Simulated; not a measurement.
# Timings for BH2OCl2F: PBE, CCSD(T) and more

BH2OCl2F has 7 atoms, and is taken here as neutral and with spin multiplicity 1. A run at the CCSD(T)/def2-TZVPP level (205 basis functions) finished in 56 s, on 4 threads of an Arm Neoverse V2.

Neighbour distances: B–Cl 1.74 to 1.75 Å, B–O 1.35 Å, F–H 0.93 Å, O–H 0.96 Å. No bond of normal length joins BHOCl2 and HF, which come within 1.78 Å. The geometry need not be a minimum. Single points, computed with an electronic-structure code. Each one ran with 4 threads of an Arm Neoverse V2.

| Method | Basis | Energy (hartree) | Correlation energy (hartree) | HOMO–LUMO gap (eV) | Wall time | Notes |
| --- | --- | --- | --- | --- | --- | --- |
| BLYP-D4 | def2-TZVPP (205 functions) | −1121.75940 | – | – | 1.1 s |  |
| PBE-D4 | def2-TZVPP (205 functions) | −1121.20184 | – | – | 1.2 s |  |
| B97M-V | def2-TZVPP (205 functions) | −1121.49922 | – | – | 4.6 s |  |
| r²SCAN-D4 | def2-TZVPP (205 functions) | −1121.63372 | – | – | 2.4 s |  |
| HF | STO-3G (35 functions) | −1106.67203 | – | – | 0.10 s |  |
| B3LYP-D4 | def2-TZVPP (205 functions) | −1121.82949 | – | – | 1.5 s |  |
| PBE0-D4 | def2-TZVPP (205 functions) | −1121.27948 | – | 8.62 | 1.8 s |  |
| ωB97M-V | def2-TZVPP (205 functions) | −1121.68564 | – | – | 4.8 s |  |
| PBE-QIDH | def2-TZVPP (205 functions) | −1121.08705 | – | – | 2.8 s | 13 frozen orbitals |
| MP2 | def2-QZVPP (371 functions) | −1120.52468 | −1.07636 | – | 8.0 s | 13 frozen orbitals |
| RPA@PBE | def2-TZVPP (205 functions) | −1120.89514 | −1.53702 | – | 2.6 s | 13 frozen orbitals |
| CCSD(T) | def2-TZVPP (205 functions) | −1120.47170 | −1.05797 | – | 56 s | 13 frozen orbitals |

With matching settings and hardware, PBE-QIDH/def2-TZVPP took about 2.3 times as long as PBE-D4/def2-TZVPP, RPA@PBE/def2-TZVPP about 2.2 times and CCSD(T)/def2-TZVPP about 46 times. No ratio to PBE-D4/def2-TZVPP is drawn for MP2/def2-QZVPP, since the runs differ in settings.

The CCSD(T)/def2-TZVPP run was launched with `dft run in.yaml --threads 4 --pin off --events-out ev --progress --plain --max-ram 9574MiB`.

Each time is the wall time of a single run on a shared host, where other jobs can slow it. The program was a development build of December 2026, and later builds may differ in speed. Unless noted, its times include a search for a lower state from other starts. Results belong to these settings; their convergence is not shown here.
